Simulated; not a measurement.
C2H5Cl3HfSe: results and run times by method

C2H5Cl3HfSe has 12 atoms, and is taken here as neutral and with spin multiplicity 1. A run at the CCSD(T)/def2-TZVPP level (362 basis functions) finished in 30 s, on one NVIDIA H100 GPU and 2 threads of an AMD EPYC 7R13 (Zen 3).

Neighbour distances include: Hf–Se 2.52 Å, Hf–Cl 2.32 to 2.33 Å, Hf–C 3.10 Å, C–Se 1.99 Å. Single points, run with an electronic-structure code. Settings: core potential. Hardware for each run: one NVIDIA H100 GPU and 2 threads of an AMD EPYC 7R13 (Zen 3).

Method        Basis                       Energy (hartree)  Correlation energy (hartree)  HOMO–LUMO gap (eV)  Dipole (D)  Wall time  Notes
BLYP-D4       def2-TZVPP (362 functions)  −3909.75712       –                             3.33                –           2.8 s
revPBE-D4     def2-TZVPP (362 functions)  −3909.37586       –                             3.38                –           2.8 s
B97M-V        def2-TZVPP (362 functions)  −3908.99656       –                             3.87                –           4.5 s
r²SCAN-D4     def2-TZVPP (362 functions)  −3909.65687       –                             3.78                2.26        3.4 s      also forces
CAM-B3LYP-D4  def2-TZVPP (362 functions)  −3909.85645       –                             7.58                –           4.4 s
HSE06-D4      def2-TZVPP (362 functions)  −3908.91269       –                             4.49                –           5.5 s
PBE0-D4       def2-TZVPP (362 functions)  −3908.93925       –                             5.26                –           4.5 s
PBE-QIDH      def2-TZVPP (362 functions)  −3908.27565       –                             –                   –           6.0 s      26 frozen orbitals
MP2           def2-QZVPP (644 functions)  −3906.88547       −1.94596                      –                   –           8.5 s      26 frozen orbitals
RPA@PBE       def2-TZVPP (362 functions)  −3907.13825       −2.39033                      –                   –           4.6 s      26 frozen orbitals
CCSD(T)       def2-TZVPP (362 functions)  −3906.49144       −1.64108                      –                   –           30 s       26 frozen orbitals

No ratio to BLYP-D4/def2-TZVPP is drawn for the higher levels, because of different settings or a GPU on a shared host.

The CCSD(T)/def2-TZVPP run was launched with:
    dft run in.yaml --threads 2 --pin off --events-out ev --progress --plain --max-ram 22528MiB --backend cuda --devices 0, --max-vram 18GiB

Each time is the wall time of a single run on a shared host, where other jobs can slow it. Other jobs may have used the GPU too. The program was a development build of December 2026, and later builds may differ in speed. Unless noted, its times include a search for a lower state from other starts. Results belong to these settings; their convergence is not shown here.
